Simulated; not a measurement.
# How long does HSE06 take for In5Al3N8?

The system is a periodic cell of composition In5Al3N8. A run at the HSE06 level (96 atoms, 1×1×1 shifted k mesh) finished in 33 s, on one NVIDIA GB200 GPU and 8 threads of an Arm Neoverse V2. Every run below took under a minute.

Cell: 96 atoms, space group P1, edges of 10.088, 11.811 and 10.802 Å, angles of 90°, 13.41 Å³ per atom. Single point with forces, populations and analysis of states, computed with an electronic-structure code. Settings: plane waves to 420 eV with PAW; a 1×1×1 shifted k mesh; no spin polarisation; symmetry off. HSE06 took 33 s on one NVIDIA GB200 GPU and 8 threads of an Arm Neoverse V2. Result: gap 2.79 eV, largest force 0.205 eV/Å.

Starting cell: 96 atoms, space group P1, edges of 10.128, 11.695 and 10.873 Å, angles of 90°, 13.42 Å³ per atom. Relaxation of the atoms and part of the cell, run with an electronic-structure code. Further output: populations. Settings: plane waves to 420 eV with PAW; a 1×1×1 shifted k mesh; no spin polarisation; symmetry off. PBEsol took 8.2 s on one NVIDIA GB200 GPU and 8 threads of an Arm Neoverse V2. Result: relaxed volume 13.41 Å³/atom, gap 1.73 eV.

The HSE06 run was launched with `dft run in.yaml --threads 8 --pin off --max-ram 118750MiB --runs-dir r --events-out ev --progress --plain --backend cuda --devices 0, --max-vram 170GiB`.

Times are wall-clock times, each measured once on a host shared with other jobs, which makes it rough. Other jobs may have used the GPU too. The program was a development build of December 2026, and later builds may differ in speed. Gaps are read on the k mesh, which can miss the band edges. Results belong to these settings; their convergence is not shown here.
